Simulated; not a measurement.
# BiF3: results and run times by method

The system is a crystal of composition BiF3. A run at the HSE06 level (8 atoms, 6×6×2 k mesh) needed 43 s, on 4 threads of an Intel Xeon 6975P-C (Granite Rapids). Every run below took under a minute.

Cell: 8 atoms, space group P6_3/mmc, edges of 4.062, 4.062 and 7.130 Å, angles of 90°, 90° and 120°, 12.74 Å³ per atom. Single points with forces, stress and bands on a path, computed with an electronic-structure code. Settings: no spin polarisation. Each one ran with 4 threads of an Intel Xeon 6975P-C (Granite Rapids).
- PBE (plane waves to 420 eV with PAW; 12×12×4 mesh): 2.8 s; gap 5.34 eV, pressure 6.5 GPa, largest force 0.020 eV/Å
- r²SCAN (plane waves to 500 eV with PAW; 12×12×4 mesh): 4.4 s; gap 5.94 eV, pressure 1.6 GPa, largest force 0.007 eV/Å
- HSE06 (plane waves to 420 eV with PAW; 6×6×2 mesh; also fields on a grid): 43 s; gap 6.88 eV, pressure 2.0 GPa, largest force 0.082 eV/Å
- PBE0 (plane waves to 420 eV with PAW; 6×6×2 mesh): 41 s; gap 7.62 eV, pressure 1.9 GPa, largest force 0.075 eV/Å

No ratio to PBE is drawn for r²SCAN, HSE06 or PBE0, since the runs differ in settings.

Starting cell: 8 atoms, space group P6_3/mmc, edges of 4.111, 4.111 and 7.197 Å, angles of 90°, 90° and 120°, 13.17 Å³ per atom. Relaxation of cell and atoms, computed with an electronic-structure code. Settings: plane waves to 500 eV with PAW; a 6×6×4 k mesh; no spin polarisation. r²SCAN+rVV10 took 15 s on 4 threads of an Intel Xeon 6975P-C (Granite Rapids). Result: relaxed volume 12.74 Å³/atom, gap 5.91 eV.

The HSE06 run was launched with `dft run input.yaml --threads 4 --pin off --max-ram 5529MiB --backend cpu --events-out ev --progress --plain --runs-dir out`.

Each time is the wall time of a single run on a shared host, where other jobs can slow it. The times of the program are those of a development build of December 2026. Gaps are read on the k mesh, which can miss the band edges. Results belong to these settings; their convergence is not shown here.
